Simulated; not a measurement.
# The cost of calculations on C3H8BZn

C3H8BZn has 13 atoms, and is taken here with a charge of +1 and with spin multiplicity 1. A run at the CCSD(T)/def2-SVP level (127 basis functions) took 39 s, on 2 threads of an Arm Neoverse V1. Every run below took under a minute.

Neighbour distances: Zn–B 2.20 Å, C–C 1.53 Å, B–C 1.53 to 1.54 Å, C–H 1.10 to 1.12 Å. Single points, computed with an electronic-structure code. Hardware for each run: 2 threads of an Arm Neoverse V1.

| Method | Basis | Energy (hartree) | Correlation energy (hartree) | HOMO–LUMO gap (eV) | Wall time | Notes |
| --- | --- | --- | --- | --- | --- | --- |
| PBE0 | def2-SVPD (178 functions) | −1922.33297 | – | 4.99 | 7.8 s | also forces |
| MP2 | def2-TZVPP (300 functions) | −1921.98557 | −1.44193 | – | 13 s | 9 frozen orbitals |
| CCSD(T) | def2-SVP (127 functions) | −1921.07771 | −0.93004 | – | 39 s | 9 frozen orbitals |

No ratio to PBE0/def2-SVPD is drawn for MP2/def2-TZVPP or CCSD(T)/def2-SVP, since the runs differ in settings.

Another geometry was used too. Neighbour distances: Zn–B 2.12 Å, C–C 1.54 Å, B–C 1.52 to 1.53 Å, C–H 1.09 to 1.10 Å. Single point, run with an electronic-structure code. Settings: def2-SVP (127 functions); no search from other starts. r²SCAN-D4 took 3.3 s on 2 threads of an Arm Neoverse V1. Result: energy −1922.63477 hartree.

The CCSD(T)/def2-SVP run was launched with `dft run input.yaml --threads 2 --pin off --max-ram 4350MiB --events-out events.jsonl --progress --plain --runs-dir runs`.

Times are wall-clock times, each measured once on a host shared with other jobs, which makes it rough. The times of the program are those of a development build of December 2026. Unless noted, its times include a search for a lower state from other starts. The results hold for the settings shown, and need not be converged.
